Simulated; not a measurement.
# How long does r²SCAN take for C2H2N2Si?

C2H2N2Si (SMILES C=C=N[Si]#N) has 7 atoms, and is taken here as neutral and with spin multiplicity 1. A run at the r²SCAN-D4/def2-SVP level (84 basis functions) finished in 1.2 s, on 2 threads of an Arm Neoverse V2. Every run below took under ten seconds.

Neighbour distances: Si–N 1.56 to 1.69 Å, C–N 1.21 Å, C–C 1.29 Å, C–H 1.07 Å. Single points, computed with an electronic-structure code. Each run used 2 threads of an Arm Neoverse V2.

| Method | Basis | Energy (hartree) | HOMO–LUMO gap (eV) | Wall time | Notes |
| --- | --- | --- | --- | --- | --- |
| r²SCAN-D4 | def2-SVP (84 functions) | −475.89122 | 3.05 | 1.2 s | no search from other starts |
| HF | STO-3G (31 functions) | −468.79121 | – | 0.10 s |  |

No ratio is drawn from the two times, since the runs differ in settings.

The r²SCAN-D4/def2-SVP run was launched with `dft run input.yaml --threads 2 --pin off --max-ram 5220MiB --events-out events.jsonl --progress --plain --runs-dir runs`.

Each time is the wall time of a single run on a shared host, where other jobs can slow it. The program was a development build of December 2026, and later builds may differ in speed. Unless noted, its times include a search for a lower state from other starts. The results hold for the settings shown, and need not be converged.
